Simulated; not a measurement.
# What r²SCAN and PBE0 cost for B2H4O2

B2H4O2 (SMILES BOBO) has 8 atoms, and is taken here as neutral and with spin multiplicity 3, which need not be its ground state. A run at the PBE0/def2-TZVPD level (190 basis functions) took 21 s, on 1 thread of an AMD EPYC (Zen 3).

Neighbour distances: B–O 1.34 to 1.37 Å, O–H 0.97 Å, B–H 1.22 Å. Single point, run with an electronic-structure code. Settings: def2-TZVPD (190 functions); unrestricted. PBE0 took 21 s on 1 thread of an AMD EPYC (Zen 3). Result: energy −202.32552 hartree.

Another geometry was used too. Neighbour distances: B–O 1.30 to 1.35 Å, O–H 0.96 Å, B–H 1.17 to 1.18 Å. Single point, computed with an electronic-structure code. Settings: def2-SVP (76 functions); unrestricted; no search from other starts. r²SCAN-D4 took 6.7 s on 1 thread of an AMD EPYC (Zen 3). Result: energy −202.21371 hartree.

The PBE0/def2-TZVPD run was launched with `dft run input.yaml --threads 1 --pin off --max-ram 2610MiB --events-out events.jsonl --progress --plain --runs-dir runs`.

Times are wall-clock times, each measured once on a host shared with other jobs, which makes it rough. The times of the program are those of a development build of December 2026. Unless noted, its times include a search for a lower state from other starts. The results hold for the settings shown, and need not be converged.
